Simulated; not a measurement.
# How long does CCSD(T) take for CH5CuN?

CH5CuN (SMILES [CH3][Cu-][NH2]) has 8 atoms, and is taken here with a charge of −1 and with spin multiplicity 1. A run at the CCSD(T)/def2-SVPD level (114 basis functions) finished in 24 s, on 2 threads of an Arm Neoverse V1.

Neighbour distances: Cu–N 1.90 Å, Cu–C 1.95 Å, N–H 1.02 Å, C–H 1.11 Å. Single points, computed with an electronic-structure code. Hardware for each run: 2 threads of an Arm Neoverse V1.
- PBE0 (def2-TZVPD, 167 functions; also forces): 4.5 s; energy −1736.10437 hartree, HOMO–LUMO gap 4.49 eV
- MP2 (def2-TZVPPD, 226 functions; 7 frozen orbitals): 6.6 s; energy −1735.52783 hartree, correlation energy −1.34983 hartree
- CCSD(T) (def2-SVPD, 114 functions; 7 frozen orbitals): 24 s; energy −1734.66695 hartree, correlation energy −0.82090 hartree

No ratio to PBE0/def2-TZVPD is drawn for MP2/def2-TZVPPD or CCSD(T)/def2-SVPD, since the runs differ in settings.

Another geometry was used too. Neighbour distances: Cu–N 1.87 Å, Cu–C 1.97 Å, N–H 1.02 Å, C–H 1.10 Å. Single point, run with an electronic-structure code. Settings: def2-SVPD (114 functions); no search from other starts. r²SCAN-D4 took 2.5 s on 2 threads of an Arm Neoverse V1. Result: energy −1736.06071 hartree.

The CCSD(T)/def2-SVPD run was launched with `dft run input.yaml --threads 2 --pin off --max-ram 4350MiB --events-out events.jsonl --progress --plain --runs-dir runs`.

Each time is the wall time of a single run on a shared host, where other jobs can slow it. The times of the program are those of a development build of December 2026. Unless noted, its times include a search for a lower state from other starts. The results hold for the settings shown, and need not be converged.
